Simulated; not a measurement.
# The cost of calculations on Ta23AsO59

The system is a supercell of composition Ta23AsO59 with a charge of +1 per cell. A run at the HSE06 level (83 atoms, 1×1×1 k mesh) took 7.3 min, on 8 threads of an Arm Neoverse V2, building on an earlier run. Every run below took under ten minutes.

Cell: 83 atoms, edges of 13.272, 13.272 and 10.709 Å, angles of 90°, 90° and 50.9°, 17.63 Å³ per atom. Single points with forces, computed with an electronic-structure code. Settings: spin-polarised; total moment held. Hardware for each run: 8 threads of an Arm Neoverse V2.

| Method | Basis | k mesh | Gap (eV) | Largest force (eV/Å) | Net moment (μB) | Wall time | Notes |
| --- | --- | --- | --- | --- | --- | --- | --- |
| PBEsol | PAW (an earlier set), 420 eV | 2×2×2 shifted | 0.76 | 0.180 | 1.00 | 3.3 min | started from an earlier run; also populations, field gradients and analysis of states |
| r²SCAN | PAW (an earlier set), 500 eV | 1×1×1 | 1.37 | 0.462 | 1.00 | 48 s |  |
| HSE06 | PAW (an earlier set), 420 eV | 1×1×1 | 2.22 | 0.729 | 1.00 | 7.3 min | started from an earlier run; also populations, field gradients and analysis of states |

No ratio to PBEsol is drawn for r²SCAN or HSE06, since the runs differ in settings.

The HSE06 run was launched with `dft run input.yaml --threads 8 --pin off --max-ram 19783MiB --backend cpu --events-out ev --progress --plain --runs-dir out`.

Each time is the wall time of a single run on a shared host, where other jobs can slow it. The program was a development build of December 2026, and later builds may differ in speed. With spin, its times can include a search for a lower state. Gaps lie between the cell's highest filled and lowest empty level on the k mesh. The results hold for the settings shown, and need not be converged.
